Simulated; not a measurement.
# What HF and r²SCAN cost for CH4FGeIn

CH4FGeIn has 8 atoms, and is taken here as neutral and with spin multiplicity 1. A run at the r²SCAN-D4/def2-SVP level (106 basis functions) took 2.6 s, on 2 threads of an Intel Xeon Platinum 8488C (Sapphire Rapids). Every run below took under ten seconds.

Neighbour distances include: In–F 2.46 Å, In–C 2.60 Å, Ge–F 2.11 Å, Ge–C 1.88 Å. No bond of normal length joins CH2FGeIn, H and H, which come within 0.82 Å. Single points, run with an electronic-structure code. Each one ran with 2 threads of an Intel Xeon Platinum 8488C (Sapphire Rapids).
- r²SCAN-D4 (def2-SVP, 106 functions; no search from other starts; core potential): 2.6 s; energy −2407.10823 hartree, HOMO–LUMO gap 2.77 eV
- HF (STO-3G, 59 functions): 1.3 s; energy −7872.23575 hartree

No ratio is drawn from the two times, since the runs differ in settings.

The r²SCAN-D4/def2-SVP run was launched with `dft run input.yaml --threads 2 --pin off --max-ram 4350MiB --events-out events.jsonl --progress --plain --runs-dir runs`.

Times are wall-clock times, each measured once on a shared host, where other jobs can slow it. The program was a development build of December 2026, and later builds may differ in speed. Unless noted, its times include a search for a lower state from other starts. The results hold for the settings shown, and need not be converged.
